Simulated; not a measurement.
# Timings for COSi: r²SCAN, CCSD(T) and more

COSi (SMILES [O-]C#[Si]) has 3 atoms, and is taken here with a charge of −1 and with spin multiplicity 2. A run at the CCSD(T)/def2-SVPD level (67 basis functions) took 5.4 s, on 1 thread of an Arm Neoverse V2. Every run below took under a minute.

Neighbour distances: Si–C 1.76 Å, C–O 1.21 Å. Single points, run with an electronic-structure code. Settings: unrestricted. Each one ran with 1 thread of an Arm Neoverse V2.

| Method | Basis | Energy (hartree) | Correlation energy (hartree) | Wall time | Notes |
| --- | --- | --- | --- | --- | --- |
| PBE0 | def2-TZVPD (120 functions) | −402.59691 | – | 5.1 s | also forces |
| MP2 | def2-TZVPPD (125 functions) | −402.13122 | −0.46747 | 9.9 s | 7 frozen orbitals |
| CCSD(T) | def2-SVPD (67 functions) | −401.86907 | −0.43929 | 5.4 s | 7 frozen orbitals |

No ratio to PBE0/def2-TZVPD is drawn for MP2/def2-TZVPPD or CCSD(T)/def2-SVPD, since the runs differ in settings. The highest filled level lies above zero in at least one run, where the extra charge is then held only by the finite basis. ⟨S²⟩ of the unrestricted determinant reaches 1.15, against 0.75 for a pure spin state. The T1 diagnostic reaches 0.062, so coupled cluster is less dependable here than usual.

Another geometry was used too. Neighbour distances: Si–C 1.71 Å, C–O 1.25 Å. Single point, run with an electronic-structure code. Settings: def2-SVPD (67 functions); unrestricted; no search from other starts. r²SCAN-D4 took 2.5 s on 1 thread of an Arm Neoverse V2. Result: energy −402.53294 hartree.

The highest filled level lies above zero in at least one run, where the extra charge is then held only by the finite basis.

The CCSD(T)/def2-SVPD run was launched with `dft run input.yaml --threads 1 --pin off --max-ram 2610MiB --events-out events.jsonl --progress --plain --runs-dir runs`.

Times are wall-clock times, each measured once on a host shared with other jobs, which makes it rough. The program was a development build of December 2026, and later builds may differ in speed. Unless noted, its times include a search for a lower state from other starts. The results hold for the settings shown, and need not be converged.
